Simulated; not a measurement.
CH7AsInN at 11 levels of theory: results, times and hardware

CH7AsInN (SMILES [NH2][InH][CH2][AsH2]) has 11 atoms, and is taken here as neutral and with spin multiplicity 1. A run at the CCSD(T)/def2-TZVPP level (258 basis functions) needed 4.9 min, on 4 threads of an Arm Neoverse V2.

Neighbour distances include: In–N 2.01 Å, In–C 2.15 Å, C–As 1.97 Å, In–H 1.71 Å. Single points, run with an electronic-structure code. Settings: core potential. Hardware for each run: 4 threads of an Arm Neoverse V2.

Method     Basis                       Energy (hartree)  Correlation energy (hartree)  HOMO–LUMO gap (eV)  Dipole (D)  Wall time  Notes
BLYP-D4    def2-TZVPP (258 functions)  −2523.07221       –                             3.90                –           2.4 s
revPBE-D4  def2-TZVPP (258 functions)  −2522.96667       –                             4.01                –           2.1 s
B97M-V     def2-TZVPP (258 functions)  −2522.68341       –                             4.26                –           9.5 s
r²SCAN-D4  def2-TZVPP (258 functions)  −2523.10810       –                             4.48                0.74        4.9 s      also forces
HSE06-D4   def2-TZVPP (258 functions)  −2522.71379       –                             5.19                –           3.6 s
PBE0-D4    def2-TZVPP (258 functions)  −2522.71972       –                             5.95                –           3.4 s
ωB97X-V    def2-TZVPP (258 functions)  −2522.84670       –                             10.11               –           9.0 s
PBE-QIDH   def2-TZVPP (258 functions)  −2522.17488       –                             –                   –           6.5 s      15 frozen orbitals
MP2        def2-QZVPP (495 functions)  −2521.33601       −1.46628                      –                   –           22 s       15 frozen orbitals
RPA@PBE    def2-TZVPP (258 functions)  −2521.26102       −1.51036                      –                   –           7.0 s      15 frozen orbitals
CCSD(T)    def2-TZVPP (258 functions)  −2520.84815       −1.03016                      –                   –           4.9 min    15 frozen orbitals

At the same numerical settings on the same kind of machine, PBE-QIDH/def2-TZVPP took about 2.8 times as long as BLYP-D4/def2-TZVPP, RPA@PBE/def2-TZVPP about 3.0 times and CCSD(T)/def2-TZVPP about 120 times. No ratio to BLYP-D4/def2-TZVPP is drawn for r²SCAN-D4/def2-TZVPP or MP2/def2-QZVPP, since the runs differ in settings.

The CCSD(T)/def2-TZVPP run was launched with:
    dft run in.yaml --threads 4 --pin off --events-out ev --progress --plain --max-ram 10444MiB

Times are wall-clock times, each measured once on a host shared with other jobs, which makes it rough. The times of the program are those of a development build of December 2026. Unless noted, its times include a search for a lower state from other starts. The results hold for the settings shown, and need not be converged.
